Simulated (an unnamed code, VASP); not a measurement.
# Mg3Zr2CuSi3: results and run times by method

The system is a periodic cell of composition Mg3Zr2CuSi3. A run at the r²SCAN level (9 atoms, 6×6×6 k mesh) took 37 s in the unnamed code, on 1 thread of an AMD EPYC 7R43 (Zen 3).

Starting cell: 9 atoms, edges of 6.167, 6.167 and 5.087 Å, angles of 90°, 90° and 120°, 18.61 Å³ per atom. Relaxation of cell and atoms, run with VASP 6.6.1. Settings: plane waves to 600 eV with PAW (Cu, Mg, Si, Zr_sv); a 6×6×6 k mesh; no spin polarisation; PBE. Result: relaxed volume 18.64 Å³/atom, no gap.

Another cell: 9 atoms, space group P-6m2, edges of 6.158, 6.158 and 5.110 Å, angles of 90°, 90° and 120°, 18.64 Å³ per atom. Single point with forces and stress, computed with the unnamed code. Settings: plane waves to 500 eV with PAW; a 6×6×6 k mesh; no spin polarisation. r²SCAN took 37 s on 1 thread of an AMD EPYC 7R43 (Zen 3). Result: no gap, pressure −1.4 GPa, largest force 0.011 eV/Å.

The r²SCAN run was launched with `dft run input.yaml --threads 1 --pin off --max-ram 2560MiB --backend cpu --events-out ev --progress --plain --runs-dir out`.

Each time is the wall time of a single run on a host shared with other jobs, which makes it rough. The times of the unnamed code are those of a development build of December 2026. The results hold for the settings shown, and need not be converged.
